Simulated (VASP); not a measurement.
# The cost of calculations on WIn7

The system is a crystal of composition WIn7. A run at the r²SCAN level (8 atoms, 6×6×6 k mesh) took 18 min in VASP, with 1 MPI rank on an AMD EPYC (Zen 5).

Cell: 8 atoms, space group P-6m2, edges of 6.319, 6.319 and 5.404 Å, angles of 90°, 90° and 120°, 23.36 Å³ per atom. Single points with forces, stress and fields on a grid, run with VASP 6.6.1. Settings: a 6×6×6 k mesh; no spin polarisation. Each run used 1 MPI rank on an AMD EPYC (Zen 5).

| Method | Basis | Gap (eV) | Pressure (GPa) | Largest force (eV/Å) | Wall time |
| --- | --- | --- | --- | --- | --- |
| PBE | PAW (In_d, W_sv), 500 eV | none | 0.0 | 0.001 | 4.7 min |
| r²SCAN | PAW (In_d, W_sv), 550 eV | none | −2.5 | 0.057 | 18 min |

No cost ratio is given, since the runs differ in settings. The time of r²SCAN includes a first step with PBE, which took 4.3 min.

Each step of the r²SCAN run was launched with `mpirun -np 1 vasp_std > vasp.out`.

Each time is the wall time of a single run on a host shared with other jobs, which makes it rough. The results hold for the settings shown, and need not be converged.
